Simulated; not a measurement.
# As4S4: results and run times by method

As4S4 has 8 atoms, and is taken here with a charge of −1 and with spin multiplicity 2. A run at the PBE0-D4/def2-SVP level (200 basis functions) needed 21 s, on 4 threads of an Arm Neoverse V2, building on an earlier run.

Neighbour distances: As–As 2.44 Å, As–S 2.10 to 2.41 Å. Single points, run with an electronic-structure code. Settings: def2-SVP (200 functions); unrestricted; no search from other starts; started from an earlier run. Each one ran with 4 threads of an Arm Neoverse V2.
- PBE-D4 (also forces): 12 s; energy −10532.91985 hartree
- r²SCAN-D4: 29 s; energy −10534.79283 hartree
- PBE0-D4: 21 s; energy −10533.26675 hartree

No ratio to PBE-D4 is drawn for r²SCAN-D4 or PBE0-D4, since the runs differ in settings. ⟨S²⟩ of the unrestricted determinant reaches 1.22, against 0.75 for a pure spin state.

The PBE0-D4 run was launched with `dft run in.yaml --threads 4 --pin off --events-out ev --progress --plain --max-ram 6963MiB`.

Each time is the wall time of a single run on a host shared with other jobs, which makes it rough. The times of the program are those of a development build of December 2026. Results belong to these settings; their convergence is not shown here.
